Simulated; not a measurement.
Timings for In16P16H: PBE, HSE06 and more

The system is a supercell of composition In16P16H with a charge of +1 per cell. A run at the HSE06 level (33 atoms, 1×1×1 shifted k mesh) needed 29 s, on one NVIDIA H100 GPU and 2 threads of an AMD EPYC 7R13 (Zen 3), building on an earlier run. Every run below took under a minute.

Cell: 33 atoms, edges of 10.232 Å, angles of 109.5°, 24.99 Å³ per atom. Single points with forces, run with an electronic-structure code. Settings: a 1×1×1 shifted k mesh; no spin polarisation. Hardware for each run: one NVIDIA H100 GPU and 2 threads of an AMD EPYC 7R13 (Zen 3).

Method  Basis        Gap (eV)  Largest force (eV/Å)  Wall time  Notes
PBE     PAW, 550 eV  1.79      0.019                 14 s
r²SCAN  PAW, 500 eV  2.07      0.245                 17 s
HSE06   PAW, 420 eV  –         0.256                 29 s       started from an earlier run; also populations and analysis of states

No ratio to PBE is drawn for r²SCAN or HSE06, since the runs differ in settings. At one k point in this cell, the results of HSE06 may be off.

Times are wall-clock times, each measured once on a shared host, where other jobs can slow it. Other jobs may have used the GPU too. The times of the program are those of a development build of December 2026. Gaps lie between the cell's highest filled and lowest empty level on the k mesh. The 1×1×1 mesh is coarse, and a denser one would cost more. Results belong to these settings; their convergence is not shown here.
